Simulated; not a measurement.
# CuGa63O96 at 3 levels of theory: results, times and hardware

The system is a supercell of composition CuGa63O96. A run at the HSE06 level (160 atoms, 1×1×1 k mesh) finished in 2.5 min, on one NVIDIA H100 GPU and 4 threads of an AMD EPYC 7R13 (Zen 3), building on an earlier run. Every run below took under five minutes.

Cell: 160 atoms, edges of 12.456, 12.333 and 11.754 Å, angles of 90°, 103.7° and 90°, 10.96 Å³ per atom. Single points with forces, computed with an electronic-structure code. Settings: spin-polarised; total moment held. Each run used one NVIDIA H100 GPU and 4 threads of an AMD EPYC 7R13 (Zen 3).

| Method | Basis | k mesh | Gap (eV) | Largest force (eV/Å) | Net moment (μB) | Wall time | Notes |
| --- | --- | --- | --- | --- | --- | --- | --- |
| PBE | PAW (an earlier set), 420 eV | 2×2×2 shifted | 0.95 | 0.038 | 2.00 | 79 s | started from an earlier run; also populations, field gradients and analysis of states |
| r²SCAN | PAW (an earlier set), 500 eV | 1×1×1 | 1.37 | 0.228 | 2.00 | 10 s |  |
| HSE06 | PAW (an earlier set), 420 eV | 1×1×1 | 2.52 | 0.338 | 2.00 | 2.5 min | started from an earlier run; also populations, field gradients and analysis of states |

No ratio to PBE is drawn for r²SCAN or HSE06, since the runs differ in settings.

Times are wall-clock times, each measured once on a shared host, where other jobs can slow it. Other jobs may have used the GPU too. The times of the program are those of a development build of December 2026. With spin, its times can include a search for a lower state. Gaps lie between the cell's highest filled and lowest empty level on the k mesh. The results hold for the settings shown, and need not be converged.
